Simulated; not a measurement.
Timings for BeSe: PBE, HSE06 and more

The system is a crystal of composition BeSe. A run at the HSE06 level (2 atoms, 6×6×6 k mesh) needed 9.4 s, on 2 threads of an Intel Xeon 6975P-C (Granite Rapids). Every run below took under ten seconds.

Cell: 2 atoms, space group Pm-3m, edges of 3.113 Å, angles of 90°, 15.09 Å³ per atom. Single points with forces and stress, computed with an electronic-structure code. Settings: no spin polarisation.

Method  Basis        k mesh  Gap (eV)  Pressure (GPa)  Wall time  Hardware                                        Notes
PBE     PAW, 420 eV  8×8×8   none      −0.5            0.55 s     2 threads, Intel Xeon 6975P-C (Granite Rapids)  also bands on a path
r²SCAN  PAW, 500 eV  6×6×6   none      −1.3            0.73 s     4 threads, Arm Neoverse V1
HSE06   PAW, 420 eV  6×6×6   none      −3.0            9.4 s      2 threads, Intel Xeon 6975P-C (Granite Rapids)

No ratio to PBE is drawn for r²SCAN or HSE06, since the runs differ in hardware or settings.

Starting cell: 2 atoms, space group Pm-3m, edges of 3.105 Å, angles of 90°, 14.97 Å³ per atom. Relaxation of cell and atoms, computed with an electronic-structure code. Settings: plane waves to 500 eV with PAW; an 8×8×8 k mesh; no spin polarisation. r²SCAN took 2.3 s on 2 threads of an Intel Xeon 6975P-C (Granite Rapids). Result: relaxed volume 15.09 Å³/atom, no gap.

The HSE06 run was launched with:
    dft run input.yaml --threads 2 --pin off --max-ram 2211MiB --backend cpu --events-out ev --progress --plain --runs-dir out

Times are wall-clock times, each measured once on a host shared with other jobs, which makes it rough. The program was a development build of December 2026, and later builds may differ in speed. The results hold for the settings shown, and need not be converged.
